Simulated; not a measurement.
The cost of calculations on AlBSiH6

AlBSiH6 has 9 atoms, and is taken here with a charge of +1 and with spin multiplicity 2. A run at the CCSD(T)/def2-TZVPP level (199 basis functions) finished in 7.2 min, on 2 threads of an AMD EPYC 9B14. Every run below took under ten minutes.

Neighbour distances include: Al–Si 2.47 Å, Al–B 2.11 Å, Si–H 1.49 Å, Al–H 1.59 Å. Single points, computed with an electronic-structure code. Settings: unrestricted. Each run used 2 threads of an AMD EPYC 9B14.

Method     Basis                       Energy (hartree)  Correlation energy (hartree)  Wall time  Notes
PBE-D4     def2-TZVPP (199 functions)  −559.65923        –                             4.9 s
r²SCAN-D4  def2-TZVPP (199 functions)  −559.92137        –                             7.0 s
B3LYP-D4   def2-TZVPP (199 functions)  −560.06276        –                             5.5 s
PBE0-D4    def2-TZVPP (199 functions)  −559.71916        –                             4.7 s
ωB97M-V    def2-TZVPP (199 functions)  −559.91392        –                             14 s
B2PLYP     def2-TZVPP (199 functions)  −559.72041        –                             7.0 s      11 frozen orbitals
MP2        def2-QZVPP (377 functions)  −558.99293        −0.29303                      31 s       11 frozen orbitals
CCSD(T)    def2-TZVPP (199 functions)  −559.02760        −0.34548                      7.2 min    11 frozen orbitals

No ratio to PBE-D4/def2-TZVPP is drawn for the higher levels, because of different settings or searches for a lower state.

The CCSD(T)/def2-TZVPP run was launched with:
    dft run in.yaml --threads 2 --pin off --events-out ev --progress --plain --max-ram 4352MiB

Times are wall-clock times, each measured once on a shared host, where other jobs can slow it. The times of the program are those of a development build of December 2026. Unless noted, its times include a search for a lower state from other starts. The results hold for the settings shown, and need not be converged.
